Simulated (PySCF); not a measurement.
# How long does PBE0 take for C3H9O2?

C3H9O2 (SMILES C[OH+]CCO) has 14 atoms, and is taken here with a charge of +1 and with spin multiplicity 1. An NMR calculation at the PBE0/pcSseg-1 level (130 basis functions) needed 17 s in PySCF, on 1 thread of an Arm Neoverse N1. Every run below took under a minute.

Neighbour distances: C–O 1.42 to 1.46 Å, C–C 1.53 Å, O–H 0.97 to 1.04 Å, C–H 1.10 Å. NMR calculation, run with PySCF 2.14.0 (with in-house routines). Settings: pcSseg-1 (130 functions); density fitting. PBE0 took 17 s on 1 thread of an Arm Neoverse N1. Result: mean C shielding 118.5 ppm, mean H shielding 26.25 ppm, HOMO–LUMO gap 9.78 eV.

The geometry is the same as above. Single point, computed with PySCF 2.14.0 (with in-house routines). Settings: def2-TZVP (209 functions); density fitting. ωB97X-D3(BJ) took 20 s on 1 thread of an Arm Neoverse N1. Result: energy −270.08682 hartree, HOMO–LUMO gap 14.28 eV.

Times are wall-clock times, each measured once on a host shared with other jobs, which makes it rough. Results belong to these settings; their convergence is not shown here.
